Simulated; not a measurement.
B2NH2F: results and run times by method

B2NH2F (SMILES N=BBF) has 6 atoms, and is taken here as neutral and with spin multiplicity 1. A run at the r²SCAN-D4/def2-SVP level (66 basis functions) took 1.0 s, on 1 thread of an Arm Neoverse V2.

Neighbour distances include: B–F 1.32 Å, B–N 1.24 Å, B–B 1.63 Å, N–H 0.99 Å. Single points, run with an electronic-structure code. Each run used 1 thread of an Arm Neoverse V2.

Method     Basis                    Energy (hartree)  Wall time  Notes
r²SCAN-D4  def2-SVP (66 functions)  −205.27204        1.0 s      no search from other starts
HF         STO-3G (22 functions)    −201.72196        0.08 s

No ratio is drawn from the two times, since the runs differ in settings.

The r²SCAN-D4/def2-SVP run was launched with:
    dft run input.yaml --threads 1 --pin off --max-ram 2610MiB --events-out events.jsonl --progress --plain --runs-dir runs

Times are wall-clock times, each measured once on a shared host, where other jobs can slow it. The times of the program are those of a development build of December 2026. Unless noted, its times include a search for a lower state from other starts. Results belong to these settings; their convergence is not shown here.
